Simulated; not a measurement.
What PBE and HSE06 cost for La17O24

The system is a supercell of composition La17O24 with a charge of +2 per cell. A run at the HSE06 level (41 atoms, 1×1×1 shifted k mesh) needed 4.2 min, on 8 threads of an AMD EPYC 7R13 (Zen 3), building on an earlier run. Every run below took under five minutes.

Cell: 41 atoms, edges of 7.881, 7.881 and 12.376 Å, angles of 90°, 90° and 120°, 16.24 Å³ per atom. Single points with forces, computed with an electronic-structure code. Settings: a 1×1×1 shifted k mesh; spin-polarised; total moment held. Each run used 8 threads of an AMD EPYC 7R13 (Zen 3).

Method  Basis                         Gap (eV)  Largest force (eV/Å)  Net moment (μB)  Wall time  Notes
PBE     PAW (an earlier set), 550 eV  0.14      0.028                 1.00             24 s
r²SCAN  PAW (an earlier set), 500 eV  0.33      0.072                 1.00             27 s
HSE06   PAW (an earlier set), 420 eV  0.82      0.180                 1.00             4.2 min    started from an earlier run; also populations, field gradients and analysis of states

No ratio to PBE is drawn for r²SCAN or HSE06, since the runs differ in settings. At one k point in this cell, the results of HSE06 may be off.

The HSE06 run was launched with:
    dft run input.yaml --threads 8 --pin off --max-ram 19783MiB --backend cpu --events-out ev --progress --plain --runs-dir out

Times are wall-clock times, each measured once on a shared host, where other jobs can slow it. The times of the program are those of a development build of December 2026. With spin, its times can include a search for a lower state. Gaps lie between the cell's highest filled and lowest empty level on the k mesh. The 1×1×1 mesh is coarse, and a denser one would cost more. The results hold for the settings shown, and need not be converged.
